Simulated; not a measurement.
# How long does r²SCAN take for CH7BSi?

CH7BSi (SMILES [BH3-][SiH+]C) has 10 atoms, and is taken here as neutral and with spin multiplicity 1. A run at the r²SCAN-D4/def2-SVP level (81 basis functions) needed 3.6 s, on 1 thread of an AMD EPYC (Zen 3). Every run below took under ten seconds.

Neighbour distances include: Si–C 1.91 Å, B–Si 1.94 Å, Si–H 1.49 Å, C–H 1.09 Å. Single points, computed with an electronic-structure code. Each run used 1 thread of an AMD EPYC (Zen 3).

| Method | Basis | Energy (hartree) | Wall time | Notes |
| --- | --- | --- | --- | --- |
| r²SCAN-D4 | def2-SVP (81 functions) | −356.37784 | 3.6 s | no search from other starts |
| HF | STO-3G (26 functions) | −351.39572 | 0.78 s |  |

No ratio is drawn from the two times, since the runs differ in settings.

The r²SCAN-D4/def2-SVP run was launched with `dft run input.yaml --threads 1 --pin off --max-ram 2610MiB --events-out events.jsonl --progress --plain --runs-dir runs`.

Times are wall-clock times, each measured once on a shared host, where other jobs can slow it. The program was a development build of December 2026, and later builds may differ in speed. Unless noted, its times include a search for a lower state from other starts. Results belong to these settings; their convergence is not shown here.
